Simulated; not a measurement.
# What r²SCAN and CCSD(T) cost for C6H5NO2

C6H5NO2 (SMILES N#CC1CC(=O)C=C1O) has 14 atoms, and is taken here as neutral and with spin multiplicity 1. A run at the CCSD(T)/def2-SVP level (151 basis functions) needed 1.9 min, on 2 threads of an Arm Neoverse V2. Every run below took under five minutes.

Neighbour distances include: C–O 1.21 to 1.33 Å, C–N 1.16 Å, C–C 1.35 to 1.54 Å, O–H 0.97 Å. Single points, computed with an electronic-structure code. Each run used 2 threads of an Arm Neoverse V2.

| Method | Basis | Energy (hartree) | Correlation energy (hartree) | Wall time | Notes |
| --- | --- | --- | --- | --- | --- |
| MP2 | def2-TZVPP (349 functions) | −436.02919 | −1.58544 | 24 s | 9 frozen orbitals |
| CCSD(T) | def2-SVP (151 functions) | −435.32108 | −1.38187 | 1.9 min | 9 frozen orbitals |

No cost ratio is given, since the runs differ in settings.

Another geometry was used too. Neighbour distances include: C–O 1.21 to 1.33 Å, C–N 1.14 Å, C–C 1.34 to 1.54 Å, O–H 0.97 Å. Single point, run with an electronic-structure code. Settings: def2-SVP (151 functions); no search from other starts. r²SCAN-D4 took 4.2 s on 2 threads of an Arm Neoverse V2. Result: energy −436.25316 hartree, HOMO–LUMO gap 3.93 eV.

The CCSD(T)/def2-SVP run was launched with `dft run input.yaml --threads 2 --pin off --max-ram 5220MiB --events-out events.jsonl --progress --plain --runs-dir runs`.

Times are wall-clock times, each measured once on a host shared with other jobs, which makes it rough. The times of the program are those of a development build of December 2026. Unless noted, its times include a search for a lower state from other starts. The results hold for the settings shown, and need not be converged.
